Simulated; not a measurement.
# What PBE and CCSD(T) cost for AlBNH4F

AlBNH4F has 8 atoms, and is taken here with a charge of +1 and with spin multiplicity 2. A run at the CCSD(T)/def2-SVP level (80 basis functions) finished in 14 s, on 1 thread of an Arm Neoverse V1. Every run below took under a minute.

Neighbour distances include: Al–N 2.07 Å, B–F 1.30 Å, B–N 1.50 Å, Al–H 1.59 Å. Single points, computed with an electronic-structure code. Settings: def2-SVP (80 functions); unrestricted. Hardware for each run: 1 thread of an Arm Neoverse V1.

| Method | Energy (hartree) | Correlation energy (hartree) | Wall time | Notes |
| --- | --- | --- | --- | --- |
| PBE | −423.51368 | – | 3.3 s |  |
| SVWN5 | −421.42024 | – | 1.6 s |  |
| r²SCAN | −423.74147 | – | 6.6 s |  |
| HF | −422.44495 | – | 1.1 s |  |
| B3LYP | −423.88894 | – | 4.2 s |  |
| PBE0-D4 | −423.55465 | – | 4.5 s |  |
| ωB97M-V | −423.77781 | – | 20 s |  |
| B2PLYP | −423.58320 | – | 5.1 s | 8 frozen orbitals |
| MP2 | −422.92048 | −0.47554 | 1.4 s | 8 frozen orbitals |
| RPA@PBE | −423.19359 | −0.78478 | 4.8 s | 8 frozen orbitals |
| CCSD(T) | −422.96383 | −0.51889 | 14 s | 8 frozen orbitals |

No ratio to PBE is drawn for the higher levels, because of different settings or searches for a lower state. MP2 gives 92 % of the correlation energy of CCSD(T).

The CCSD(T) run was launched with `dft run run.yaml --threads 1 --pin off --max-ram 3480MiB --events-out events.jsonl --progress --plain --runs-dir runs`.

Times are wall-clock times, each measured once on a shared host, where other jobs can slow it. The times of the program are those of a development build of December 2026. Unless noted, its times include a search for a lower state from other starts. The results hold for the settings shown, and need not be converged.
